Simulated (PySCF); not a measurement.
# C7H9F3O2: results and run times by method

C7H9F3O2 (SMILES COC(=O)C(C)=C(C)C(F)(F)F) has 21 atoms, and is taken here as neutral and with spin multiplicity 1. An NMR calculation at the PBE0/pcSseg-1 level (249 basis functions) took 32 s in PySCF, on 1 thread of an AMD EPYC 9B45 (Zen 5). Every run below took under a minute.

Neighbour distances: C–F 1.34 to 1.35 Å, C–O 1.21 to 1.42 Å, C–C 1.34 to 1.52 Å, C–H 1.08 to 1.09 Å. NMR calculations, computed with PySCF 2.14.0 (with in-house routines). Settings: density fitting. Hardware for each run: 1 thread of an AMD EPYC 9B45 (Zen 5).

| Method | Basis | Mean C shielding (ppm) | Mean H shielding (ppm) | HOMO–LUMO gap (eV) | Wall time |
| --- | --- | --- | --- | --- | --- |
| PBE0 | pcSseg-1 (249 functions) | 88.2 | 28.72 | 6.23 | 32 s |
| WP04 | 6-31G* (186 functions) | 94.8 | 29.94 | 5.21 | 22 s |

No cost ratio is given, since the runs differ in settings.

Times are wall-clock times, each measured once on a host shared with other jobs, which makes it rough. Results belong to these settings; their convergence is not shown here.
